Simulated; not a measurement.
How long does PBE0 take for CH3GaS?

CH3GaS (SMILES [CH3][Ga+][S-]) has 6 atoms, and is taken here as neutral and with spin multiplicity 3, which need not be its ground state. A run at the PBE0/def2-TZVPD level (164 basis functions) finished in 2.5 min, on 2 threads of an Arm Neoverse V1. Every run below took under five minutes.

Neighbour distances: Ga–S 2.04 Å, Ga–C 1.97 Å, C–H 1.11 Å. Single point, computed with an electronic-structure code. Settings: def2-TZVPD (164 functions); unrestricted. PBE0 took 2.5 min on 2 threads of an Arm Neoverse V1. Result: energy −2362.43997 hartree.

Another geometry was used too. Neighbour distances: Ga–S 2.09 Å, Ga–C 2.06 Å, C–H 1.09 Å. Single point, computed with an electronic-structure code. Settings: def2-SVP (79 functions); unrestricted; no search from other starts. r²SCAN-D4 took 27 s on 2 threads of an Arm Neoverse V1. Result: energy −2362.39333 hartree.

The PBE0/def2-TZVPD run was launched with:
    dft run input.yaml --threads 2 --pin off --max-ram 4350MiB --events-out events.jsonl --progress --plain --runs-dir runs

Each time is the wall time of a single run on a shared host, where other jobs can slow it. The times of the program are those of a development build of December 2026. Unless noted, its times include a search for a lower state from other starts. Results belong to these settings; their convergence is not shown here.
